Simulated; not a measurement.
What PBE and PBE0 cost for C14H8N2

C14H8N2 has 24 atoms, and is taken here with a charge of −1 and with spin multiplicity 2. A run at the PBE0-D4/def2-SVP level (264 basis functions) took 17 s, on 4 threads of an Arm Neoverse V1, building on an earlier run.

Neighbour distances: C–N 1.32 to 1.35 Å, C–C 1.38 to 1.48 Å, C–H 1.09 to 1.10 Å. Single points, run with an electronic-structure code. Settings: def2-SVP (264 functions); unrestricted; no search from other starts; started from an earlier run. Each run used 4 threads of an Arm Neoverse V1.

Method   Energy (hartree)  Wall time
PBE-D4   −646.61671        15 s
PBE0-D4  −646.65074        17 s

No cost ratio is given, because of a start from an earlier run.

The PBE0-D4 run was launched with:
    dft run in.yaml --threads 4 --pin off --events-out ev --progress --plain --max-ram 6963MiB

Each time is the wall time of a single run on a host shared with other jobs, which makes it rough. The program was a development build of December 2026, and later builds may differ in speed. The results hold for the settings shown, and need not be converged.
